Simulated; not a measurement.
The cost of calculations on AlSiNH8

AlSiNH8 has 11 atoms, and is taken here as neutral and with spin multiplicity 1. A geometry optimisation at the PBE0-D4/6-31G* level (69 basis functions) finished in 36 s, on 1 thread of an AMD EPYC 7R13 (Zen 3). Every run below took under a minute.

Neighbour distances at the start include: Si–N 1.73 Å, Al–N 1.87 Å, Si–H 1.49 to 1.50 Å, Al–H 1.58 to 1.59 Å. No bond of normal length joins AlSiNH6 and H2, which come within 2.27 Å. Geometry optimisation, run with an electronic-structure code. Settings: 6-31G* (69 functions). PBE0-D4 took 36 s on 1 thread of an AMD EPYC 7R13 (Zen 3). Result: energy −591.13750 hartree, dipole 1.00 D.

Neighbour distances at the start include: Si–N 1.75 Å, Al–N 1.88 Å, Si–H 1.50 Å, Al–H 1.59 Å. No bond of normal length joins AlSiNH6 and H2, which come within 2.27 Å. Geometry optimisation, computed with an electronic-structure code. Settings: 6-31G* (69 functions). BLYP took 27 s on 1 thread of an Arm Neoverse V2. Result: energy −591.40475 hartree, dipole 0.94 D.

The PBE0-D4 run was launched with:
    dft run input.yaml --threads 1 --pin off --max-ram 2048MiB --backend cpu --events-out ev --progress --plain --runs-dir out

Times are wall-clock times, each measured once on a shared host, where other jobs can slow it. The program was a development build of December 2026, and later builds may differ in speed. Unless noted, its times include a search for a lower state from other starts. The results hold for the settings shown, and need not be converged.
